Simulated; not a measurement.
# How long does r²SCAN take for NaNO2?

NaNO2 has 4 atoms, and is taken here as neutral and with spin multiplicity 1. A run at the r²SCAN-D4/def2-SVP level (57 basis functions) finished in 0.90 s, on 2 threads of an Intel Xeon at 2.7 GHz.

Neighbour distances: Na–O 1.91 to 2.32 Å, Na–N 2.13 Å, O–O 1.37 Å, N–O 1.19 Å. Single points, computed with an electronic-structure code. Each run used 2 threads of an Intel Xeon at 2.7 GHz.

| Method | Basis | Energy (hartree) | Wall time | Notes |
| --- | --- | --- | --- | --- |
| r²SCAN-D4 | def2-SVP (57 functions) | −366.96575 | 0.90 s | no search from other starts |
| HF | STO-3G (24 functions) | −361.15822 | 0.14 s |  |

No cost ratio is given, since the runs differ in settings.

The r²SCAN-D4/def2-SVP run was launched with `dft run input.yaml --threads 2 --pin off --max-ram 4350MiB --events-out events.jsonl --progress --plain --runs-dir runs`.

Times are wall-clock times, each measured once on a shared host, where other jobs can slow it. The program was a development build of December 2026, and later builds may differ in speed. Unless noted, its times include a search for a lower state from other starts. The results hold for the settings shown, and need not be converged.
